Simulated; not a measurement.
# The cost of calculations on Si48CH18O2

The system is a slab of composition Si48CH18O2. A run at the HSE06-D3(BJ) level (69 atoms, 1×1×1 k mesh) took 12 s, on one NVIDIA H100 GPU and 4 threads of an AMD EPYC 7R13 (Zen 3). Every run below took under a minute.

Cell: 69 atoms, edges of 10.862, 10.862 and 23.428 Å, angles of 90°. Single points, computed with an electronic-structure code. Settings: a 1×1×1 k mesh; no spin polarisation. Hardware for each run: one NVIDIA H100 GPU and 4 threads of an AMD EPYC 7R13 (Zen 3).

| Method | Basis | Gap (eV) | Largest force (eV/Å) | Wall time | Notes |
| --- | --- | --- | --- | --- | --- |
| PBE | PAW, 420 eV | 0.46 | 0.360 | 2.7 s | also forces |
| PBEsol | PAW, 420 eV | 0.44 | 0.344 | 2.0 s | also forces |
| r²SCAN | PAW, 500 eV | 0.51 | 0.889 | 7.0 s | also forces |
| HSE06-D3(BJ) | PAW, 420 eV | 0.77 | – | 12 s |  |

No ratio to PBE is drawn for r²SCAN or HSE06-D3(BJ), since the runs differ in settings. The gap is 0.31 eV wider with HSE06-D3(BJ) than with PBE. At one k point in this cell, the results of HSE06-D3(BJ) may be off.

Times are wall-clock times, each measured once on a host shared with other jobs, which makes it rough. Other jobs may have used the GPU too. The program was a development build of December 2026, and later builds may differ in speed. Gaps lie between the cell's highest filled and lowest empty level on the k mesh. Results belong to these settings; their convergence is not shown here.
